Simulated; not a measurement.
# What PBEsol and HSE06 cost for Ga32As32O

The system is a supercell of composition Ga32As32O with a charge of +1 per cell. A run at the HSE06 level (65 atoms, 1×1×1 shifted k mesh) took 99 s, on one NVIDIA GB200 GPU and 8 threads of an Arm Neoverse V2. Every run below took under five minutes.

Cell: 65 atoms, edges of 11.320 Å, angles of 90°, 22.32 Å³ per atom. Single point with forces, populations and analysis of states, run with an electronic-structure code. Settings: plane waves to 420 eV with PAW; a 1×1×1 shifted k mesh; spin-polarised; symmetry off. HSE06 took 99 s on one NVIDIA GB200 GPU and 8 threads of an Arm Neoverse V2. Result: gap 0.23 eV, largest force 0.457 eV/Å, net moment 1.00 μB.

At one k point in this cell, the results of HSE06 may be off.

Starting cell: 65 atoms, edges of 11.320 Å, angles of 90°, 22.32 Å³ per atom. Its atoms' positions may differ from those above. Relaxation of the atoms, computed with an electronic-structure code. Further output: populations. Settings: plane waves to 420 eV with PAW; a 1×1×1 shifted k mesh; spin-polarised; symmetry off. PBEsol took 22 s on one NVIDIA GB200 GPU and 8 threads of an Arm Neoverse V2. Result: gap 0.02 eV, net moment 0.45 μB.

The HSE06 run was launched with `dft run in.yaml --threads 8 --pin off --max-ram 118750MiB --runs-dir r --events-out ev --progress --plain --backend cuda --devices 0, --max-vram 170GiB`.

Times are wall-clock times, each measured once on a host shared with other jobs, which makes it rough. Other jobs may have used the GPU too. The times of the program are those of a development build of December 2026. With spin, its times can include a search for a lower state. Gaps lie between the cell's highest filled and lowest empty level on the k mesh. The results hold for the settings shown, and need not be converged.
